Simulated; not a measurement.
# CH2BLiO at 6 levels of theory: results, times and hardware

CH2BLiO (SMILES [Li][B]=CO) has 6 atoms, and is taken here as neutral and with spin multiplicity 1. A run at the CCSD(T)/def2-TZVPP level (140 basis functions) needed 22 s, on 2 threads of an Arm Neoverse N1.

Neighbour distances include: C–O 1.38 Å, B–C 1.42 Å, Li–B 2.09 Å, O–H 0.96 Å. Single points, run with an electronic-structure code. Settings: def2-TZVPP (140 functions). Hardware for each run: 2 threads of an Arm Neoverse N1.
- PBE-D4: 2.8 s; energy −146.65832 hartree
- r²SCAN-D4: 4.1 s; energy −146.76492 hartree
- B3LYP-D4: 2.2 s; energy −146.86990 hartree
- PBE0-D4: 2.2 s; energy −146.66676 hartree, HOMO–LUMO gap 3.23 eV
- ωB97M-V: 9.0 s; energy −146.79239 hartree
- CCSD(T) (3 frozen orbitals): 22 s; energy −146.54974 hartree, correlation energy −0.57449 hartree

With matching settings and hardware, r²SCAN-D4 took about 1.4 times as long as PBE-D4, ωB97M-V about 3.2 times and CCSD(T) about 7.6 times.

The CCSD(T) run was launched with `dft run in.yaml --threads 2 --pin off --events-out ev --progress --plain --max-ram 4352MiB`.

Each time is the wall time of a single run on a shared host, where other jobs can slow it. The program was a development build of December 2026, and later builds may differ in speed. Unless noted, its times include a search for a lower state from other starts. Results belong to these settings; their convergence is not shown here.
